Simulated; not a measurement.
# What HF and r²SCAN cost for CH6ClSi2

CH6ClSi2 (SMILES [CH2][SiH2][SiH2]Cl) has 10 atoms, and is taken here as neutral and with spin multiplicity 2. A run at the r²SCAN-D4/def2-SVP level (98 basis functions) needed 1.8 s, on 2 threads of an Intel Xeon 6975P-C (Granite Rapids). Every run below took under ten seconds.

Neighbour distances include: Si–Cl 2.03 Å, Si–Si 2.35 Å, Si–C 1.82 Å, Si–H 1.46 to 1.47 Å. Single points, run with an electronic-structure code. Settings: unrestricted. Each run used 2 threads of an Intel Xeon 6975P-C (Granite Rapids).
- r²SCAN-D4 (def2-SVP, 98 functions; no search from other starts): 1.8 s; energy −1080.41905 hartree
- HF (STO-3G, 38 functions): 0.16 s; energy −1066.71313 hartree

No cost ratio is given, since the runs differ in settings.

The r²SCAN-D4/def2-SVP run was launched with `dft run input.yaml --threads 2 --pin off --max-ram 4350MiB --events-out events.jsonl --progress --plain --runs-dir runs`.

Times are wall-clock times, each measured once on a host shared with other jobs, which makes it rough. The times of the program are those of a development build of December 2026. Unless noted, its times include a search for a lower state from other starts. Results belong to these settings; their convergence is not shown here.
